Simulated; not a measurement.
# How long does PBE0 take for AlSnH5S?

AlSnH5S has 8 atoms, and is taken here as neutral and with spin multiplicity 3, which need not be its ground state. A run at the PBE0/def2-TZVPD level (190 basis functions) took 17 s, on 2 threads of an Arm Neoverse V1. Every run below took under a minute.

Neighbour distances include: Sn–S 2.67 Å, Al–Sn 3.08 Å, Al–S 2.36 Å, Sn–H 1.78 to 1.94 Å. Single point, run with an electronic-structure code. Settings: def2-TZVPD (190 functions); unrestricted; core potential. PBE0 took 17 s on 2 threads of an Arm Neoverse V1. Result: energy −857.60590 hartree.

Neighbour distances include: Sn–S 2.67 Å, Al–Sn 3.08 Å, Al–S 2.36 Å, Sn–H 1.78 to 1.94 Å. Single point, computed with an electronic-structure code. Settings: def2-SVP (87 functions); unrestricted; no search from other starts; core potential. r²SCAN-D4 took 4.2 s on 2 threads of an Arm Neoverse V1. Result: energy −857.65502 hartree.

The PBE0/def2-TZVPD run was launched with `dft run input.yaml --threads 2 --pin off --max-ram 4350MiB --events-out events.jsonl --progress --plain --runs-dir runs`.

Times are wall-clock times, each measured once on a shared host, where other jobs can slow it. The times of the program are those of a development build of December 2026. Unless noted, its times include a search for a lower state from other starts. Results belong to these settings; their convergence is not shown here.
